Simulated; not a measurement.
# How long does r²SCAN take for C4H9BO2S?

C4H9BO2S (SMILES CSB(O)OC1CC1) has 17 atoms, and is taken here as neutral and with spin multiplicity 1. A run at the r²SCAN-D4/def2-SVP level (161 basis functions) finished in 2.7 s, on 4 threads of an Arm Neoverse V1. Every run below took under ten seconds.

Neighbour distances include: C–S 1.82 Å, B–S 1.83 Å, C–O 1.39 Å, B–O 1.35 to 1.36 Å. Single points, run with an electronic-structure code. Hardware for each run: 4 threads of an Arm Neoverse V1.

| Method | Basis | Energy (hartree) | Wall time | Notes |
| --- | --- | --- | --- | --- |
| r²SCAN-D4 | def2-SVP (161 functions) | −730.84029 | 2.7 s | no search from other starts |
| HF | STO-3G (53 functions) | −720.20416 | 0.24 s |  |

No cost ratio is given, since the runs differ in settings.

The r²SCAN-D4/def2-SVP run was launched with `dft run input.yaml --threads 4 --pin off --max-ram 7830MiB --events-out events.jsonl --progress --plain --runs-dir runs`.

Each time is the wall time of a single run on a shared host, where other jobs can slow it. The times of the program are those of a development build of December 2026. Unless noted, its times include a search for a lower state from other starts. Results belong to these settings; their convergence is not shown here.
